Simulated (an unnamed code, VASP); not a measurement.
How long does G₀W₀@LDA take for LaP?

The system is a crystal of composition LaP. A run at the G₀W₀@LDA level (2 atoms, 2×2×2 k mesh) finished in 54 s in VASP, with 1 MPI rank on an Intel Xeon.

Cell: 2 atoms, space group F-43m, edges of 4.690 Å, angles of 60°, 36.48 Å³ per atom. Single points, run with VASP 6.6.1. Settings: no spin polarisation.

Method       Basis                      k mesh  Gap (eV)  Pressure (GPa)  Wall time  Hardware                                                 Notes
PBE          PAW (La, P), 500 eV        6×6×6   1.55      −0.2            26 s       1 MPI rank, Intel Xeon Platinum 8481C (Sapphire Rapids)
r²SCAN       PAW (La, P), 520 eV        4×4×4   1.74      −0.2            30 s       1 MPI rank, Intel Xeon 6975P-C (Granite Rapids)
HF           PAW (La, P), 400 eV        4×4×4   7.33      5.1             8.1 min    1 MPI rank, AMD EPYC (Zen 5)                             also fields on a grid
HSE06        PAW (La, P), 520 eV        4×4×4   2.11      −0.4            4.9 min    1 MPI rank, Intel Xeon 6975P-C (Granite Rapids)
PBE0         PAW (La, P), 400 eV        4×4×4   2.80      −0.5            5.6 min    1 MPI rank, AMD EPYC (Zen 5)
G₀W₀@LDA     PAW (La_GW, P_GW), 500 eV  2×2×2   1.93      –               54 s       1 MPI rank, Intel Xeon                                   199 bands; screening to 100 eV; PRECFOCK = Fast
G₀W₀@r²SCAN  PAW (La_GW, P_GW), 500 eV  4×4×4   2.00      –               12 min     1 MPI rank, AMD EPYC (Zen 5)                             199 bands; screening to 100 eV; PRECFOCK = Fast

On like hardware and at like settings, HSE06 took about 9.7 times as long as r²SCAN. No ratio to r²SCAN is drawn for PBE0, G₀W₀@LDA or G₀W₀@r²SCAN, since the runs differ in hardware and settings. The 1.93 eV of G₀W₀@LDA is a quasiparticle gap; its starting point has 1.42 eV. The times of r²SCAN, HF, HSE06 and PBE0 include a first step with PBE, which took 6.6 s, 8.6 s, 7.1 s and 9.0 s. Of the 12 min for G₀W₀@r²SCAN, the GW step itself took 6.2 min.

The cell is the same as above. Single points with forces, stress and bands on a path, computed with the unnamed code. Settings: no spin polarisation. Each run used 2 threads of an Arm Neoverse V2.

Method  Basis        k mesh  Gap (eV)  Pressure (GPa)
PBE     PAW, 420 eV  6×6×6   1.55      −0.2
r²SCAN  PAW, 500 eV  6×6×6   1.77      0.0
HF      PAW, 420 eV  4×4×4   7.25      5.6
PBE0    PAW, 420 eV  4×4×4   2.77      −0.3

The starting cell is the same as above. Relaxation of cell and atoms, run with VASP 6.6.1. Settings: plane waves to 500 eV with PAW (La, P); a 4×4×4 k mesh; no spin polarisation. HSE06 took 26 min with 1 MPI rank on an AMD EPYC (Zen 5). Result: relaxed volume 36.16 Å³/atom, gap 2.10 eV.

The time of HSE06 includes a first relaxation with PBE, which took 21 s.

Starting cell: 2 atoms, space group F-43m, edges of 4.685 Å, angles of 60°, 36.35 Å³ per atom. Relaxations of cell and atoms, run with VASP 6.6.1. Settings: a 6×6×6 k mesh; no spin polarisation.

Method  Basis                Relaxed volume (Å³/atom)  Gap (eV)  Wall time  Hardware
PBEsol  PAW (La, P), 500 eV  35.06                     1.42      48 s       1 MPI rank, Intel Xeon Platinum 8481C (Sapphire Rapids)
r²SCAN  PAW (La, P), 550 eV  36.39                     1.77      3.2 min    1 MPI rank, AMD EPYC (Zen 5)

No ratio is drawn from the two times, since the runs differ in hardware and settings. The time of r²SCAN includes a first relaxation with PBE, which took 28 s.

Each step of the G₀W₀@LDA run was launched with:
    mpirun -np 1 vasp_std > vasp.out

Times are wall-clock times, each measured once on a host shared with other jobs, which makes it rough. Gaps are read on the k mesh, which can miss the band edges. The 2×2×2 mesh is coarse, and a denser one would cost more. The results hold for the settings shown, and need not be converged.
